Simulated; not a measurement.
The cost of calculations on C5H10OS

C5H10OS (SMILES CCC1(S)COC1) has 17 atoms, and is taken here as neutral and with spin multiplicity 1. A run at the r²SCAN-D4/def2-SVP level (152 basis functions) finished in 1.7 s, on 4 threads of an Arm Neoverse V2. Every run below took under ten seconds.

Neighbour distances include: C–S 1.83 Å, C–O 1.43 Å, C–C 1.52 to 1.54 Å, S–H 1.33 Å. Single points, run with an electronic-structure code. Each one ran with 4 threads of an Arm Neoverse V2.

Method     Basis                     Energy (hartree)  Wall time  Notes
r²SCAN-D4  def2-SVP (152 functions)  −669.41163        1.7 s      no search from other starts
HF         STO-3G (49 functions)     −659.86025        0.18 s

No cost ratio is given, since the runs differ in settings.

The r²SCAN-D4/def2-SVP run was launched with:
    dft run input.yaml --threads 4 --pin off --max-ram 7830MiB --events-out events.jsonl --progress --plain --runs-dir runs

Times are wall-clock times, each measured once on a shared host, where other jobs can slow it. The program was a development build of December 2026, and later builds may differ in speed. Unless noted, its times include a search for a lower state from other starts. Results belong to these settings; their convergence is not shown here.
